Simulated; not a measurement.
# C3H5ClNa at 2 levels of theory: results, times and hardware

C3H5ClNa (SMILES [CH2][C](C)Cl.[Na]) has 10 atoms, and is taken here as neutral and with spin multiplicity 2. A run at the r²SCAN-D4/def2-SVP level (100 basis functions) took 7.5 s, on 2 threads of an Intel Xeon at 2.5 GHz (Skylake/Cascade Lake). Every run below took under ten seconds.

Neighbour distances: C–Cl 1.74 Å, C–C 1.36 to 1.48 Å, C–H 1.08 to 1.11 Å. No bond of normal length joins C3H5Cl and Na, which come within 3.04 Å. Single points, computed with an electronic-structure code. Settings: unrestricted. Each run used 2 threads of an Intel Xeon at 2.5 GHz (Skylake/Cascade Lake).
- r²SCAN-D4 (def2-SVP, 100 functions; no search from other starts): 7.5 s; energy −739.35995 hartree
- HF (STO-3G, 38 functions): 0.69 s; energy −729.39983 hartree

No cost ratio is given, since the runs differ in settings.

The r²SCAN-D4/def2-SVP run was launched with `dft run input.yaml --threads 2 --pin off --max-ram 4350MiB --events-out events.jsonl --progress --plain --runs-dir runs`.

Each time is the wall time of a single run on a host shared with other jobs, which makes it rough. The program was a development build of December 2026, and later builds may differ in speed. Unless noted, its times include a search for a lower state from other starts. Results belong to these settings; their convergence is not shown here.
